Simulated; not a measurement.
# How long does CCSD take for BeH3?

BeH3 has 4 atoms, and is taken here with a charge of −1 and with spin multiplicity 3, which need not be its ground state. A run at the CCSD/6-31G* level (21 basis functions) took 0.18 s, on 1 thread of an Arm Neoverse V2. Every run below took under a minute.

Neighbour distances: Be–H 1.43 Å. Single points, run with an electronic-structure code. Each run used 1 thread of an Arm Neoverse V2.

| Method | Basis | Energy (hartree) | Correlation energy (hartree) | Wall time | Notes |
| --- | --- | --- | --- | --- | --- |
| PBE | 6-31++G** (37 functions) | −16.34600 | – | 7.5 s | unrestricted |
| r²SCAN | 6-31++G** (37 functions) | −16.36946 | – | 12 s | unrestricted |
| HF | 6-31++G** (37 functions) | −16.19473 | – | 0.64 s | unrestricted |
| B3LYP | 6-31++G** (37 functions) | −16.39958 | – | 7.5 s | unrestricted |
| PBE0 | 6-31++G** (37 functions) | −16.34618 | – | 9.0 s | unrestricted |
| ωB97M-V | 6-31++G** (37 functions) | −16.34073 | – | 17 s | unrestricted |
| B2PLYP | 6-31++G** (37 functions) | −16.33871 | – | 14 s | 1 frozen orbital; unrestricted |
| SC-NEVPT2(6,6) | 6-31++G** (37 functions) | −16.26394 | – | 0.69 s | restricted open-shell; no search from other starts |
| CCSD | 6-31G* (21 functions) | −16.22206 | −0.07354 | 0.18 s | 1 frozen orbital; unrestricted; no search from other starts |

No ratio to PBE/6-31++G** is drawn for the higher levels, because of different settings or searches for a lower state. The highest filled level lies above zero in at least one run, where the extra charge is then held only by the finite basis. The T1 diagnostic reaches 0.064, so coupled cluster is less dependable here than usual.

The CCSD/6-31G* run was launched with `dft run in.yaml --threads 1 --pin off --events-out ev --progress --plain --max-ram 2393MiB`.

Times are wall-clock times, each measured once on a host shared with other jobs, which makes it rough. The program was a development build of December 2026, and later builds may differ in speed. Unless noted, its times include a search for a lower state from other starts. Results belong to these settings; their convergence is not shown here.
